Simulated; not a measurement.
# Timings for C11H8O2: RPBE and HSE06

C11H8O2 has 21 atoms, and is taken here with a charge of +1 and with spin multiplicity 2. A run at the HSE06-D3(BJ)/def2-mTZVPP level (297 basis functions) took 28 s, on one NVIDIA H100 GPU and 5 threads of an AMD EPYC 7R13 (Zen 3). Every run below took under a minute.

Neighbour distances: C–O 1.26 to 1.39 Å, C–C 1.29 to 1.49 Å, O–H 0.99 Å, C–H 1.00 to 1.14 Å. The geometry need not be a minimum. Single point, run with an electronic-structure code. Settings: def2-mTZVPP (297 functions); unrestricted. HSE06-D3(BJ) took 28 s on one NVIDIA H100 GPU and 5 threads of an AMD EPYC 7R13 (Zen 3). Result: energy −573.63374 hartree.

Another geometry was used too. Neighbour distances: C–O 1.20 to 1.35 Å, C–C 1.36 to 1.49 Å, O–H 0.97 Å, C–H 1.08 to 1.09 Å. Single point with forces, computed with an electronic-structure code. Settings: cc-pVTZ-DK (502 functions); restricted open-shell; density fitting. RPBE-D3(BJ)-ATM took 29 s on one NVIDIA H100 GPU and 5 threads of an AMD EPYC 7R13 (Zen 3). Result: energy −574.79119 hartree.

The HSE06-D3(BJ)/def2-mTZVPP run was launched with `dft run in.yaml --threads 5 --pin off --events-out ev --progress --plain --max-ram 66560MiB --backend cuda --devices 0, --max-vram 37GiB`.

Times are wall-clock times, each measured once on a shared host, where other jobs can slow it. Other jobs may have used the GPU too. The times of the program are those of a development build of December 2026. Unless noted, its times include a search for a lower state from other starts. The results hold for the settings shown, and need not be converged.
